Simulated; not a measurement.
# Na2Te: results and run times by method

The system is a crystal of composition Na2Te. A relaxation of cell and atoms at the r²SCAN+rVV10 level (6 atoms, 6×6×4 k mesh) took 86 s, on 2 threads of an Intel Xeon at 2.5 GHz (Skylake/Cascade Lake). Every run below took under five minutes.

Starting cell: 6 atoms, space group P6_3/mmc, edges of 5.187, 5.187 and 6.999 Å, angles of 90°, 90° and 120°, 27.18 Å³ per atom. Relaxation of cell and atoms, computed with an electronic-structure code. Settings: plane waves to 500 eV with PAW; a 6×6×4 k mesh; no spin polarisation. r²SCAN+rVV10 took 86 s on 2 threads of an Intel Xeon at 2.5 GHz (Skylake/Cascade Lake). Result: relaxed volume 27.15 Å³/atom, gap 1.69 eV.

Starting cell: 6 atoms, space group P6_3/mmc, edges of 5.461, 5.461 and 7.426 Å, angles of 90°, 90° and 120°, 31.97 Å³ per atom. Relaxation of cell and atoms, run with an electronic-structure code. Settings: plane waves to 420 eV with PAW; a 6×6×4 k mesh; no spin polarisation. PBEsol took 56 s on 2 threads of an Intel Xeon at 2.5 GHz (Skylake/Cascade Lake). Result: relaxed volume 27.18 Å³/atom, gap 0.97 eV.

The r²SCAN+rVV10 run was launched with `dft run input.yaml --threads 2 --pin off --max-ram 2211MiB --backend cpu --events-out ev --progress --plain --runs-dir out`.

Times are wall-clock times, each measured once on a host shared with other jobs, which makes it rough. The program was a development build of December 2026, and later builds may differ in speed. Gaps are read on the k mesh, which can miss the band edges. Results belong to these settings; their convergence is not shown here.
